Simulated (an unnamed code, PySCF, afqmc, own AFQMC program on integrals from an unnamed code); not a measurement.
# The cost of calculations on CHOP

CHOP has 4 atoms, and is taken here as neutral and with spin multiplicity 1. A run at the CCSD(T)/def2-QZVPP level (214 basis functions) took 4.5 min in the unnamed code, on 1 thread of an Arm Neoverse V1.

Neighbour distances: C–P 1.68 Å, C–O 1.15 Å, P–H 1.42 Å. Single points, computed with the unnamed code.

| Method | Basis | Energy (hartree) | Correlation energy (hartree) | HOMO–LUMO gap (eV) | Dipole (D) | Wall time | Hardware | Notes |
| --- | --- | --- | --- | --- | --- | --- | --- | --- |
| PBE | cc-pVDZ (51 functions) | −454.98521 | – | 3.29 | – | 0.54 s | 1 thread, AMD EPYC 7B13 (Zen 3) |  |
| B97M-V | cc-pVDZ (51 functions) | −455.16024 | – | – | – | 2.0 s | 1 thread, AMD EPYC 7B13 (Zen 3) |  |
| r²SCAN | cc-pVDZ (51 functions) | −455.18057 | – | – | 0.75 | 1.3 s | 1 thread, AMD EPYC 7B13 (Zen 3) | also forces |
| HF | cc-pVDZ (51 functions) | −454.02892 | – | 11.76 | – | 0.30 s | 1 thread, AMD EPYC 7B13 (Zen 3) |  |
| B3LYP | cc-pVDZ (51 functions) | −455.27934 | – | – | – | 0.69 s | 1 thread, AMD EPYC 7B13 (Zen 3) |  |
| PBE0 | cc-pVDZ (51 functions) | −455.00671 | – | 5.40 | 0.72 | 0.84 s | 1 thread, AMD EPYC 7B13 (Zen 3) | also forces |
| r²SCAN0 | cc-pVDZ (51 functions) | −455.15229 | – | – | – | 1.2 s | 1 thread, AMD EPYC 7B13 (Zen 3) |  |
| B2PLYP | cc-pVDZ (51 functions) | −455.03114 | – | – | – | 0.94 s | 1 thread, AMD EPYC 7B13 (Zen 3) | 7 frozen orbitals |
| MP2 | STO-3G (20 functions) | −448.84686 | −0.18001 | – | – | 0.09 s | 1 thread, AMD EPYC 7B13 (Zen 3) | 7 frozen orbitals; no search from other starts |
| RPA@PBE | cc-pVDZ (51 functions) | −454.65454 | −0.65660 | – | – | 0.91 s | 1 thread, AMD EPYC 7B13 (Zen 3) | 7 frozen orbitals |
| CCSD(T) | cc-pVDZ (51 functions) | −454.48650 | −0.45758 | – | – | 2.0 s | 1 thread, AMD EPYC 7B13 (Zen 3) | 7 frozen orbitals; also forces |
| CCSD(T) | def2-TZVPP (118 functions) | −454.64158 | −0.56312 | – | – | 2.4 s | 1 × NVIDIA H100 + 2 threads, AMD EPYC 7R13 (Zen 3) | 7 frozen orbitals |
| CCSD(T) | def2-QZVPP (214 functions) | −454.69167 | −0.59849 | – | – | 4.5 min | 1 thread, Arm Neoverse V1 | 7 frozen orbitals |
| BCCD(T) | cc-pVDZ (51 functions) | −454.48677 | −0.45785 | – | – | 0.84 s | 1 thread, AMD EPYC 7B13 (Zen 3) | 7 frozen orbitals |
| CCSDT(Q) | cc-pVDZ (51 functions) | −454.48934 | −0.46042 | – | – | 20 s | 1 thread, AMD EPYC 7B13 (Zen 3) | 7 frozen orbitals |

At the same numerical settings on the same kind of machine, r²SCAN0/cc-pVDZ took about 0.59 times as long as B97M-V/cc-pVDZ, and CCSDT(Q)/cc-pVDZ about 9.5 times. A ratio under one can come from fewer iterations or a quieter host. No ratio to B97M-V/cc-pVDZ is drawn for the other higher levels, because of different hardware or settings or a very short run. CCSDT(Q)/cc-pVDZ lies 2.84 millihartree below CCSD(T)/cc-pVDZ. A busy host probably lengthened the run of CCSD(T)/def2-TZVPP.

Neighbour distances at the start: C–P 1.68 Å, C–O 1.15 Å, P–H 1.42 Å. Geometry optimisations, computed with the unnamed code.

| Method | Basis | Energy (hartree) | Correlation energy (hartree) | Dipole (D) | Wall time | Hardware | Notes |
| --- | --- | --- | --- | --- | --- | --- | --- |
| PBE-D4 | def2-TZVPP (118 functions) | −455.04101 | – | 0.84 | 12 s | 2 threads, Arm Neoverse N1 |  |
| r²SCAN-D4 | def2-TZVPP (118 functions) | −455.23181 | – | 0.83 | 22 s | 2 threads, Arm Neoverse N1 |  |
| B3LYP-D4 | def2-TZVPP (118 functions) | −455.33787 | – | 0.82 | 17 s | 2 threads, Arm Neoverse N1 |  |
| B2PLYP | def2-TZVPP (118 functions) | −455.11358 | – | – | 39 s | 2 threads, Arm Neoverse N1 | 7 frozen orbitals |
| MP2 | def2-TZVPP (118 functions) | −454.60159 | −0.52513 | – | 13 s | 2 threads, Arm Neoverse V1 | 7 frozen orbitals |
| CCSD(T) | cc-pV(T+d)Z | −454.64426 | −0.56607 | – | 69 s | 4 threads, Arm Neoverse V1 | 7 frozen orbitals |

No ratio to PBE-D4/def2-TZVPP is drawn for the higher levels, because of different hardware or settings or possibly different numbers of steps.

Neighbour distances: C–P 1.68 Å, C–O 1.15 Å, P–H 1.42 Å. Single point, computed with afqmc (an in-house AFQMC program). Settings: cc-pVDZ (51 functions); 16 correlated electrons; integrals made beforehand. AFQMC/HF (phaseless, with the HF trial state; statistical error 4.07 millihartree) result: energy −454.49926 hartree.

Another geometry was used too. Neighbour distances: C–P 1.68 Å, C–O 1.15 Å, P–H 1.43 Å. Single points, computed with PySCF 2.14.0 (with in-house routines). Settings: ma-def2-TZVP (117 functions). Each run used 1 thread of an Arm Neoverse V2.

| Method | Energy (hartree) | Correlation energy (hartree) | HOMO–LUMO gap (eV) | Dipole (D) | Notes |
| --- | --- | --- | --- | --- | --- |
| HF | −454.07795 | – | 10.34 | 0.86 | density fitting |
| M06-2X | −455.24711 | – | 7.21 | 0.89 | density fitting |
| MP2 | −454.59645 | −0.51840 | – | – | 7 frozen orbitals |
| CCSD(T) | −454.63750 | −0.55944 | – | – | 7 frozen orbitals |

No ratio to HF is drawn for M06-2X, MP2 or CCSD(T), since the runs differ in settings. MP2 gives 93 % of the correlation energy of CCSD(T).

The CCSD(T)/def2-QZVPP run was launched with `dft run in.yaml --threads 1 --pin off --events-out ev --progress --plain --max-ram 1843MiB`.

Times are wall-clock times, each measured once on a host shared with other jobs, which makes it rough. Other jobs may have used the GPU too. The unnamed code was a development build of December 2026, and later builds may differ in speed. Unless noted, its times include a search for a lower state from other starts. Results belong to these settings; their convergence is not shown here.
